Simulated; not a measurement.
# C2H5BN: results and run times by method

C2H5BN has 9 atoms, and is taken here with a charge of −1 and with spin multiplicity 1. A run at the CCSD(T)/def2-TZVPPD level (233 basis functions) finished in 4.6 min, on 2 threads of an Intel Xeon Platinum 8259CL (Cascade Lake). Every run below took under five minutes.

Neighbour distances include: C–N 1.45 Å, C–C 1.31 Å, B–C 1.43 Å, N–H 1.02 Å. Single points, run with an electronic-structure code. Settings: def2-TZVPPD (233 functions). Hardware for each run: 2 threads of an Intel Xeon Platinum 8259CL (Cascade Lake).
- PBE-D4: 3.7 s; energy −158.64152 hartree
- r²SCAN-D4: 5.5 s; energy −158.75045 hartree
- B3LYP-D4: 4.9 s; energy −158.87289 hartree
- PBE0-D4: 4.7 s; energy −158.65219 hartree, HOMO–LUMO gap 3.99 eV
- ωB97M-V: 13 s; energy −158.77199 hartree
- CCSD(T) (4 frozen orbitals): 4.6 min; energy −158.49589 hartree, correlation energy −0.72602 hartree

With matching settings and hardware, r²SCAN-D4 took about 1.5 times as long as PBE-D4, ωB97M-V about 3.5 times and CCSD(T) about 75 times.

The CCSD(T) run was launched with `dft run in.yaml --threads 2 --pin off --events-out ev --progress --plain --max-ram 4352MiB`.

Times are wall-clock times, each measured once on a host shared with other jobs, which makes it rough. The times of the program are those of a development build of December 2026. Unless noted, its times include a search for a lower state from other starts. Results belong to these settings; their convergence is not shown here.
